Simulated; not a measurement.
# What PBE and CCSD(T) cost for BSiH2F3

BSiH2F3 (SMILES B[Si](F)(F)F) has 7 atoms, and is taken here as neutral and with spin multiplicity 3, which need not be its ground state. A run at the CCSD(T)/cc-pVDZ level (84 basis functions) needed 82 s, on 1 thread of an Arm Neoverse V1. Every run below took under five minutes.

Neighbour distances: Si–F 1.58 Å, B–Si 2.00 Å, B–H 1.19 Å. Single points, computed with an electronic-structure code. Settings: cc-pVDZ (84 functions); unrestricted. Hardware for each run: 1 thread of an Arm Neoverse V1.

| Method | Energy (hartree) | Correlation energy (hartree) | Wall time | Notes |
| --- | --- | --- | --- | --- |
| PBE | −614.60186 | – | 11 s |  |
| revPBE | −614.90532 | – | 11 s |  |
| r²SCAN | −614.92233 | – | 26 s |  |
| HF | −613.11598 | – | 3.9 s |  |
| B3LYP | −615.09517 | – | 16 s |  |
| PBE0 | −614.63573 | – | 15 s |  |
| ωB97M-V | −614.96600 | – | 2.1 min |  |
| PBE-QIDH | −614.43047 | – | 20 s | 9 frozen orbitals |
| MP2 | −613.84031 | −0.72433 | 4.8 s | 9 frozen orbitals |
| RPA@PBE | −614.17360 | −1.11800 | 19 s | 9 frozen orbitals |
| CCSD(T) | −613.87989 | −0.76391 | 82 s | 9 frozen orbitals |

No ratio to PBE is drawn for the higher levels, because of different settings or searches for a lower state. MP2 gives 95 % of the correlation energy of CCSD(T).

The CCSD(T) run was launched with `dft run job.yaml --threads 1 --pin off --max-ram 2610MiB --events-out events.jsonl --progress --plain --runs-dir runs`.

Times are wall-clock times, each measured once on a host shared with other jobs, which makes it rough. The program was a development build of December 2026, and later builds may differ in speed. Unless noted, its times include a search for a lower state from other starts. Results belong to these settings; their convergence is not shown here.
